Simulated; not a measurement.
# Sn2GeH6 at 2 levels of theory: results, times and hardware

Sn2GeH6 has 9 atoms, and is taken here as neutral and with spin multiplicity 1. A run at the CCSD(T)/def2-SVP level (114 basis functions) took 13 s, on 2 threads of an Intel Xeon 6975P-C (Granite Rapids). Every run below took under a minute.

Neighbour distances: Sn–Sn 3.27 Å, Sn–Ge 2.59 to 2.72 Å, Sn–H 1.71 to 2.08 Å, Ge–H 1.54 Å. Single points, run with an electronic-structure code. Settings: core potential. Each one ran with 2 threads of an Intel Xeon 6975P-C (Granite Rapids).

| Method | Basis | Energy (hartree) | Correlation energy (hartree) | Wall time | Notes |
| --- | --- | --- | --- | --- | --- |
| MP2 | def2-TZVPP (232 functions) | −2506.45661 | −0.92591 | 5.7 s | 17 frozen orbitals |
| CCSD(T) | def2-SVP (114 functions) | −2505.76931 | −0.52125 | 13 s | 17 frozen orbitals |

No cost ratio is given, since the runs differ in settings.

The CCSD(T)/def2-SVP run was launched with `dft run input.yaml --threads 2 --pin off --max-ram 4350MiB --events-out events.jsonl --progress --plain --runs-dir runs`.

Each time is the wall time of a single run on a host shared with other jobs, which makes it rough. The times of the program are those of a development build of December 2026. Unless noted, its times include a search for a lower state from other starts. The results hold for the settings shown, and need not be converged.
